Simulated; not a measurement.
# C2H8AlNO: results and run times by method

C2H8AlNO has 13 atoms, and is taken here as neutral and with spin multiplicity 1. A run at the CCSD(T)/def2-TZVPP level (278 basis functions) finished in 64 s, on 8 threads of a virtual AMD Turin.

Neighbour distances include: Al–O 1.69 Å, Al–N 1.62 Å, C–N 1.41 Å, O–H 0.96 Å. No bond of normal length joins CH4AlNO and CH4, which come within 2.14 Å. The geometry need not be a minimum. Single points, run with an electronic-structure code. Each one ran with 8 threads of a virtual AMD Turin.

| Method | Basis | Energy (hartree) | Correlation energy (hartree) | HOMO–LUMO gap (eV) | Wall time | Notes |
| --- | --- | --- | --- | --- | --- | --- |
| BLYP-D4 | def2-TZVPP (278 functions) | −453.47346 | – | – | 1.5 s |  |
| PBE-D4 | def2-TZVPP (278 functions) | −453.13398 | – | – | 1.5 s |  |
| B97M-V | def2-TZVPP (278 functions) | −453.43203 | – | – | 3.9 s |  |
| r²SCAN-D4 | def2-TZVPP (278 functions) | −453.38156 | – | – | 2.1 s |  |
| HF | STO-3G (37 functions) | −445.93819 | – | – | 0.25 s |  |
| B3LYP-D4 | def2-TZVPP (278 functions) | −453.57123 | – | – | 1.9 s |  |
| PBE0-D4 | def2-TZVPP (278 functions) | −453.16712 | – | 4.21 | 1.9 s |  |
| ωB97M-V | def2-TZVPP (278 functions) | −453.41006 | – | – | 4.1 s |  |
| PBE-QIDH | def2-TZVPP (278 functions) | −453.04544 | – | – | 3.5 s | 9 frozen orbitals |
| MP2 | def2-QZVPP (538 functions) | −452.68796 | −0.97004 | – | 14 s | 9 frozen orbitals |
| RPA@PBE | def2-TZVPP (278 functions) | −453.11479 | −1.47379 | – | 4.3 s | 9 frozen orbitals |
| CCSD(T) | def2-TZVPP (278 functions) | −452.67716 | −0.97700 | – | 64 s | 9 frozen orbitals |

At the same numerical settings on the same kind of machine, PBE-QIDH/def2-TZVPP took about 2.3 times as long as PBE-D4/def2-TZVPP, RPA@PBE/def2-TZVPP about 2.9 times and CCSD(T)/def2-TZVPP about 42 times. No ratio to PBE-D4/def2-TZVPP is drawn for MP2/def2-QZVPP, since the runs differ in settings.

The CCSD(T)/def2-TZVPP run was launched with `dft run in.yaml --threads 8 --pin off --events-out ev --progress --plain --max-ram 19148MiB`.

Each time is the wall time of a single run on a host shared with other jobs, which makes it rough. The times of the program are those of a development build of December 2026. Unless noted, its times include a search for a lower state from other starts. The results hold for the settings shown, and need not be converged.
